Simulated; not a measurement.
# What PBE and CCSD(T) cost for OsP4H14

OsP4H14 has 19 atoms, and is taken here as neutral and with spin multiplicity 1. A run at the CCSD(T)/def2-SVP level (174 basis functions) finished in 27 s, on 4 threads of an Intel Xeon 6975P-C (Granite Rapids), building on an earlier run. Every run below took under a minute.

Neighbour distances: Os–P 2.31 to 2.34 Å, Os–H 1.68 Å, P–H 1.43 to 1.45 Å. Single points, computed with an electronic-structure code. Settings: no search from other starts; core potential; started from an earlier run. Each run used 4 threads of an Intel Xeon 6975P-C (Granite Rapids).

| Method | Basis | Energy (hartree) | Correlation energy (hartree) | HOMO–LUMO gap (eV) | Wall time | Notes |
| --- | --- | --- | --- | --- | --- | --- |
| PBE-D4 | def2-TZVP (272 functions) | −1464.05968 | – | 4.24 | 3.3 s |  |
| r²SCAN-D4 | def2-TZVP (272 functions) | −1464.59339 | – | 4.83 | 6.0 s |  |
| PBE0-D4 | def2-TZVP (272 functions) | −1464.13005 | – | 6.16 | 6.0 s |  |
| r²SCANh-D4 | def2-TZVP (272 functions) | −1464.55838 | – | 5.54 | 7.5 s |  |
| MP2 | def2-TZVP (272 functions) | −1462.24910 | −1.23401 | – | 5.5 s | 20 frozen orbitals |
| RPA@PBE | def2-TZVP (272 functions) | −1462.86749 | −1.95586 | – | 7.5 s | 20 frozen orbitals |
| CCSD(T) | def2-SVP (174 functions) | −1461.63326 | −1.12928 | – | 27 s | 20 frozen orbitals |

No ratio to PBE-D4/def2-TZVP is drawn for the higher levels, because of different settings or a start from an earlier run.

The CCSD(T)/def2-SVP run was launched with `dft run in.yaml --threads 4 --pin off --events-out ev --progress --plain --max-ram 8704MiB`.

Each time is the wall time of a single run on a host shared with other jobs, which makes it rough. The times of the program are those of a development build of December 2026. The results hold for the settings shown, and need not be converged.
